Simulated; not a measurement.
Timings for Hg2S3: PBE, PBE0 and more

Hg2S3 has 5 atoms, and is taken here with a charge of −1 and with spin multiplicity 2. A run at the PBE0-D4/def2-TZVPD level (230 basis functions) needed 19 s, on 4 threads of an Arm Neoverse V1.

Neighbour distances: Hg–Hg 2.97 Å, Hg–S 2.46 to 2.50 Å, S–S 2.07 Å. Single points, computed with an electronic-structure code. Settings: def2-TZVPD (230 functions); unrestricted; no search from other starts; core potential. Hardware for each run: 4 threads of an Arm Neoverse V1.

Method     Energy (hartree)  Wall time  Notes
PBE-D4     −1501.30418       6.5 s      started from an earlier run
r²SCAN-D4  −1501.78152       21 s       started from an earlier run
PBE0-D4    −1501.30139       19 s

No ratio to PBE-D4 is drawn for r²SCAN-D4 or PBE0-D4, because of different settings or a start from an earlier run. The highest filled level lies above zero in at least one run, where the extra charge is then held only by the finite basis.

The PBE0-D4 run was launched with:
    dft run in.yaml --threads 4 --pin off --events-out ev --progress --plain --max-ram 4787MiB

Each time is the wall time of a single run on a shared host, where other jobs can slow it. The times of the program are those of a development build of December 2026. The results hold for the settings shown, and need not be converged.
